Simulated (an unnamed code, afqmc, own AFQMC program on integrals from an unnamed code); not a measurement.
AlNH: results and run times by method

AlNH has 3 atoms, and is taken here with a charge of +1 and with spin multiplicity 3, which need not be its ground state. A run at the CCSD(T)/def2-QZVPP level (157 basis functions) needed 8.0 s in the unnamed code, on one NVIDIA H100 GPU and 2 threads of an AMD EPYC 7R13 (Zen 3).

Neighbour distances: Al–N 1.74 Å, N–H 1.02 Å. Single points, computed with the unnamed code.

Method    Basis                       Energy (hartree)  Correlation energy (hartree)  Wall time  Hardware                                            Notes
PBE       cc-pVDZ (37 functions)      −297.18984        –                             1.7 s      1 thread, AMD EPYC 7R13 (Zen 3)                     unrestricted
r²SCAN    cc-pVDZ (37 functions)      −297.33816        –                             1.8 s      1 thread, AMD EPYC 7R13 (Zen 3)                     unrestricted
HF        cc-pVDZ (37 functions)      −296.62792        –                             0.73 s     1 thread, AMD EPYC 7R13 (Zen 3)                     unrestricted
HSE06     cc-pVDZ (37 functions)      −297.20686        –                             1.2 s      1 thread, AMD EPYC 7R13 (Zen 3)                     unrestricted
PBE0      cc-pVDZ (37 functions)      −297.21524        –                             1.0 s      1 thread, AMD EPYC 7R13 (Zen 3)                     unrestricted
ωB97M-V   cc-pVDZ (37 functions)      −297.36045        –                             3.6 s      1 thread, AMD EPYC 7R13 (Zen 3)                     unrestricted
B2PLYP    cc-pVDZ (37 functions)      −297.22553        –                             1.7 s      1 thread, AMD EPYC 7R13 (Zen 3)                     6 frozen orbitals; unrestricted
RPA@PBE   cc-pVDZ (37 functions)      −296.90571        −0.29613                      2.5 s      1 thread, AMD EPYC 7R13 (Zen 3)                     6 frozen orbitals; unrestricted
CCSD(T)   cc-pVDZ (37 functions)      −296.80951        −0.18159                      2.2 s      1 thread, AMD EPYC 7R13 (Zen 3)                     6 frozen orbitals; unrestricted
CCSD(T)   def2-QZVPP (157 functions)  −296.90255        −0.23576                      8.0 s      1 × NVIDIA H100 + 2 threads, AMD EPYC 7R13 (Zen 3)  6 frozen orbitals; unrestricted
CCSDT(Q)  cc-pVDZ (37 functions)      −296.81101        −0.18309                      10 s       1 thread, AMD EPYC 7R13 (Zen 3)                     6 frozen orbitals; unrestricted
CCSDTQ    cc-pVDZ (37 functions)      −296.81094        −0.18302                      28 s       1 × NVIDIA H100 + 1 thread, AMD EPYC 7R13 (Zen 3)   6 frozen orbitals; unrestricted
full CI   6-31G (24 functions)        −296.69362        –                             42 s       1 thread, Arm Neoverse N1                           6 frozen orbitals; restricted open-shell

No ratio to PBE/cc-pVDZ is drawn for the higher levels, because of different hardware or settings or searches for a lower state. CCSDTQ/cc-pVDZ lies 1.43 millihartree below CCSD(T)/cc-pVDZ.

The geometry is the same as above. Single point, computed with afqmc (an in-house AFQMC program). Settings: cc-pVDZ (37 functions); unrestricted; 8 correlated electrons; integrals made beforehand. AFQMC/CISD (phaseless, with the CISD trial state; statistical error 0.09 millihartree) result: energy −296.81034 hartree.

Another geometry was used too. Neighbour distances: Al–N 1.91 Å, N–H 1.03 Å. Single points, run with the unnamed code.

Method         Basis                   Energy (hartree)  Wall time  Hardware                         Notes
PBE            cc-pVDZ (37 functions)  −297.19760        0.71 s     1 thread, AMD EPYC 7R13 (Zen 3)  unrestricted
MRCISD+Q(4,8)  6-31G (24 functions)    −296.70298        14 s       1 thread, Intel Xeon at 2.5 GHz  frozen core; restricted open-shell

No cost ratio is given, since the runs differ in hardware and settings.

The CCSD(T)/def2-QZVPP run was launched with:
    dft run in.yaml --threads 2 --pin off --events-out ev --progress --plain --max-ram 23808MiB --backend cuda --devices 0, --max-vram 18GiB

Each time is the wall time of a single run on a host shared with other jobs, which makes it rough. Other jobs may have used the GPU too. The times of the unnamed code are those of a development build of December 2026. Unless noted, its times include a search for a lower state from other starts. The results hold for the settings shown, and need not be converged.
